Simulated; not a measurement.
# C16H11NS: results and run times by method

C16H11NS (SMILES Cc1ccc2c(c1)ncc1c3ccccc3sc21) has 29 atoms, and is taken here as neutral and with spin multiplicity 1. A run at the PBE0-D4/def2-TZVP level (630 basis functions) needed 13 s, on 8 threads of an Intel Xeon 6975P-C (Granite Rapids). Every run below took under a minute.

Neighbour distances: C–S 1.74 to 1.75 Å, C–N 1.30 to 1.35 Å, C–C 1.37 to 1.50 Å, C–H 1.08 to 1.09 Å. Single points, run with an electronic-structure code. Each one ran with 8 threads of an Intel Xeon 6975P-C (Granite Rapids).

| Method | Basis | Energy (hartree) | HOMO–LUMO gap (eV) | Wall time | Notes |
| --- | --- | --- | --- | --- | --- |
| r²SCAN-D4 | def2-SVP (311 functions) | −1068.30711 | 3.51 | 2.8 s | no search from other starts |
| HF | STO-3G (105 functions) | −1051.83678 | – | 0.72 s |  |

No ratio is drawn from the two times, since the runs differ in settings.

Another geometry was used too. Neighbour distances: C–S 1.75 to 1.76 Å, C–N 1.32 to 1.37 Å, C–C 1.39 to 1.51 Å, C–H 1.10 to 1.11 Å. Single point, computed with an electronic-structure code. Settings: def2-TZVP (630 functions). PBE0-D4 took 13 s on 8 threads of an Intel Xeon 6975P-C (Granite Rapids). Result: energy −1068.66157 hartree.

The PBE0-D4/def2-TZVP run was launched with `dft run input.yaml --threads 8 --pin off --max-ram 20880MiB --events-out events.jsonl --progress --plain --runs-dir runs`.

Each time is the wall time of a single run on a shared host, where other jobs can slow it. The times of the program are those of a development build of December 2026. Unless noted, its times include a search for a lower state from other starts. The results hold for the settings shown, and need not be converged.
